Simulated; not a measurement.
# Timings for Sc3Nb: PBE and r²SCAN

The system is a crystal of composition Sc3Nb. A relaxation of cell and atoms at the r²SCAN level (4 atoms, 10×10×10 k mesh) needed 81 s, on 1 thread of an Arm Neoverse V2. Every run below took under five minutes.

Starting cell: 4 atoms, space group Pm-3m, edges of 4.442 Å, angles of 90°, 21.92 Å³ per atom. Relaxations of cell and atoms, run with an electronic-structure code. Further output: fields on a grid. Settings: a 10×10×10 k mesh; no spin polarisation.

| Method | Basis | Relaxed volume (Å³/atom) | Gap (eV) | Wall time | Hardware |
| --- | --- | --- | --- | --- | --- |
| PBE | PAW, 420 eV | 22.04 | none | 17 s | 1 thread, Intel Xeon 6975P-C (Granite Rapids) |
| r²SCAN | PAW, 500 eV | 22.17 | none | 81 s | 1 thread, Arm Neoverse V2 |

No ratio is drawn from the two times, since the runs differ in hardware and settings.

The r²SCAN run was launched with `dft run input.yaml --threads 1 --pin off --max-ram 3072MiB --backend cpu --events-out ev --progress --plain --runs-dir out`.

Times are wall-clock times, each measured once on a host shared with other jobs, which makes it rough. The program was a development build of December 2026, and later builds may differ in speed. Results belong to these settings; their convergence is not shown here.
